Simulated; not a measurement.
# What r²SCAN and PBE0 cost for CH5NOS

CH5NOS (SMILES NC(O)S) has 9 atoms, and is taken here as neutral and with spin multiplicity 3, which need not be its ground state. A run at the PBE0/def2-TZVPD level (205 basis functions) took 11 s, on 2 threads of an Arm Neoverse V2.

Neighbour distances include: C–S 1.87 Å, C–O 1.38 Å, C–N 1.44 Å, S–H 1.35 Å. Single point, computed with an electronic-structure code. Settings: def2-TZVPD (205 functions); unrestricted. PBE0 took 11 s on 2 threads of an Arm Neoverse V2. Result: energy −568.85175 hartree.

Another geometry was used too. Neighbour distances include: C–S 1.87 Å, C–O 1.37 Å, C–N 1.43 Å, S–H 1.33 Å. Single point, run with an electronic-structure code. Settings: def2-SVP (85 functions); unrestricted; no search from other starts. r²SCAN-D4 took 2.5 s on 2 threads of an Arm Neoverse V2. Result: energy −568.70041 hartree.

The PBE0/def2-TZVPD run was launched with `dft run input.yaml --threads 2 --pin off --max-ram 4350MiB --events-out events.jsonl --progress --plain --runs-dir runs`.

Each time is the wall time of a single run on a shared host, where other jobs can slow it. The program was a development build of December 2026, and later builds may differ in speed. Unless noted, its times include a search for a lower state from other starts. The results hold for the settings shown, and need not be converged.
